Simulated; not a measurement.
The cost of calculations on C4H5BF2O

C4H5BF2O (SMILES CC=C(C=O)B(F)F) has 13 atoms, and is taken here as neutral and with spin multiplicity 1. A run at the CCSD(T)/def2-SVP level (137 basis functions) finished in 30 s, on 4 threads of an Arm Neoverse V1. Every run below took under a minute.

Neighbour distances include: C–O 1.22 Å, B–F 1.33 Å, C–C 1.37 to 1.49 Å, B–C 1.55 Å. Single points, run with an electronic-structure code. Each one ran with 4 threads of an Arm Neoverse V1.

Method   Basis                       Energy (hartree)  Correlation energy (hartree)  Wall time  Notes
MP2      def2-TZVPP (318 functions)  −454.56591        −1.45369                      8.1 s      8 frozen orbitals
CCSD(T)  def2-SVP (137 functions)    −453.80629        −1.23211                      30 s       8 frozen orbitals

No cost ratio is given, since the runs differ in settings.

Another geometry was used too. Neighbour distances include: C–O 1.21 Å, B–F 1.32 Å, C–C 1.36 to 1.48 Å, B–C 1.55 Å. Single point, computed with an electronic-structure code. Settings: def2-SVP (137 functions); no search from other starts. r²SCAN-D4 took 1.6 s on 4 threads of an Arm Neoverse V1. Result: energy −454.72748 hartree.

The CCSD(T)/def2-SVP run was launched with:
    dft run input.yaml --threads 4 --pin off --max-ram 7830MiB --events-out events.jsonl --progress --plain --runs-dir runs

Each time is the wall time of a single run on a host shared with other jobs, which makes it rough. The program was a development build of December 2026, and later builds may differ in speed. Unless noted, its times include a search for a lower state from other starts. The results hold for the settings shown, and need not be converged.
